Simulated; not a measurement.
# The cost of calculations on C16H10

C16H10 has 26 atoms, and is taken here with a charge of −1 and with spin multiplicity 2. A run at the PBE0-D4/def2-TZVP level (556 basis functions) needed 11 s, on one NVIDIA H100 GPU and 2 threads of an AMD EPYC 7R13 (Zen 3). Every run below took under a minute.

Neighbour distances: C–C 1.23 to 1.43 Å, C–H 1.08 to 1.10 Å. Single points, computed with an electronic-structure code. Settings: def2-TZVP (556 functions); unrestricted; no search from other starts; density fitting. Hardware for each run: one NVIDIA H100 GPU and 2 threads of an AMD EPYC 7R13 (Zen 3).

| Method | Energy (hartree) | Wall time | Notes |
| --- | --- | --- | --- |
| BLYP-D4 | −615.66254 | 4.8 s | started from an earlier run |
| PBE-D4 | −615.07476 | 7.0 s | started from an earlier run |
| PBE0-D4 | −615.10607 | 11 s |  |

No ratio to PBE-D4 is drawn for PBE0-D4, since the runs differ in settings. The highest filled level lies above zero in at least one run, where the extra charge is then held only by the finite basis.

The PBE0-D4 run was launched with `dft run in.yaml --threads 2 --pin off --events-out ev --progress --plain --max-ram 22528MiB --backend cuda --devices 0, --max-vram 18GiB`.

Times are wall-clock times, each measured once on a host shared with other jobs, which makes it rough. Other jobs may have used the GPU too. The times of the program are those of a development build of December 2026. The results hold for the settings shown, and need not be converged.
